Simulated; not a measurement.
# In16HO23 at 2 levels of theory: results, times and hardware

The system is a supercell of composition In16HO23. A run at the PBE0 level (40 atoms, 1×1×1 shifted k mesh) took 2.1 min, on 8 threads of an Intel Xeon 6975P-C (Granite Rapids), building on an earlier run. Every run below took under five minutes.

Cell: 40 atoms, edges of 8.910 Å, angles of 109.5°, 13.61 Å³ per atom. Single points with forces, run with an electronic-structure code. Settings: plane waves to 420 eV with PAW (an earlier set); a 1×1×1 shifted k mesh; spin-polarised; total moment held. Each run used 8 threads of an Intel Xeon 6975P-C (Granite Rapids).
- PBE: 5.6 s; gap 0.09 eV, largest force 0.916 eV/Å, net moment 1.00 μB
- PBE0 (started from an earlier run): 2.1 min; gap 1.22 eV, largest force 1.156 eV/Å, net moment 1.00 μB

No ratio is drawn from the two times, since the runs differ in settings. The gap is 1.13 eV wider with PBE0 than with PBE. At one k point in this cell, the results of PBE0 may be off. The forces show that the atoms are well away from equilibrium.

The PBE0 run was launched with `dft run input.yaml --threads 8 --pin off --max-ram 19783MiB --backend cpu --events-out ev --progress --plain --runs-dir out`.

Each time is the wall time of a single run on a host shared with other jobs, which makes it rough. The times of the program are those of a development build of December 2026. With spin, its times can include a search for a lower state. Gaps lie between the cell's highest filled and lowest empty level on the k mesh. The 1×1×1 mesh is coarse, and a denser one would cost more. The results hold for the settings shown, and need not be converged.
